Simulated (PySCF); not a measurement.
# The cost of calculations on C6H6O

C6H6O (SMILES C=CC1=CC(=O)C1) has 13 atoms, and is taken here as neutral and with spin multiplicity 1. An NMR calculation at the PBE0/pcSseg-1 level (149 basis functions) finished in 14 s in PySCF, on 1 thread of an Intel Xeon Platinum 8488C (Sapphire Rapids). Every run below took under a minute.

Neighbour distances: C–O 1.20 Å, C–C 1.33 to 1.55 Å, C–H 1.07 to 1.09 Å. NMR calculations, computed with PySCF 2.14.0 (with in-house routines). Settings: pcSseg-1 (149 functions); density fitting.
- BHandHLYP: 14 s on 1 thread of an Arm Neoverse V2; mean C shielding 46.6 ppm, mean H shielding 26.62 ppm, HOMO–LUMO gap 7.17 eV
- PBE0 (also field gradients): 14 s on 1 thread of an Intel Xeon Platinum 8488C (Sapphire Rapids); mean C shielding 48.4 ppm, mean H shielding 26.36 ppm, HOMO–LUMO gap 5.01 eV

No cost ratio is given, since the runs differ in hardware and settings.

Times are wall-clock times, each measured once on a host shared with other jobs, which makes it rough. The results hold for the settings shown, and need not be converged.
